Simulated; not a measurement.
# Timings for CH4AlGeIn: PBE0, CCSD(T) and more

CH4AlGeIn has 8 atoms, and is taken here as neutral and with spin multiplicity 1. A run at the CCSD(T)/def2-SVP level (110 basis functions) needed 14 s, on 2 threads of an Arm Neoverse V1. Every run below took under a minute.

Neighbour distances include: In–Ge 2.77 Å, In–Al 3.17 Å, Al–Ge 2.42 Å, Ge–C 2.06 Å. Single points, computed with an electronic-structure code. Settings: core potential. Each one ran with 2 threads of an Arm Neoverse V1.

| Method | Basis | Energy (hartree) | Correlation energy (hartree) | HOMO–LUMO gap (eV) | Dipole (D) | Wall time | Notes |
| --- | --- | --- | --- | --- | --- | --- | --- |
| PBE0 | def2-TZVPD (226 functions) | −2549.66444 | – | 3.17 | 1.38 | 14 s | also forces |
| MP2 | def2-TZVPP (227 functions) | −2547.46277 | −0.78910 | – | – | 11 s | 19 frozen orbitals |
| CCSD(T) | def2-SVP (110 functions) | −2546.84314 | −0.56868 | – | – | 14 s | 19 frozen orbitals |

No ratio to PBE0/def2-TZVPD is drawn for MP2/def2-TZVPP or CCSD(T)/def2-SVP, since the runs differ in settings.

The CCSD(T)/def2-SVP run was launched with `dft run input.yaml --threads 2 --pin off --max-ram 4350MiB --events-out events.jsonl --progress --plain --runs-dir runs`.

Times are wall-clock times, each measured once on a shared host, where other jobs can slow it. The times of the program are those of a development build of December 2026. Unless noted, its times include a search for a lower state from other starts. Results belong to these settings; their convergence is not shown here.
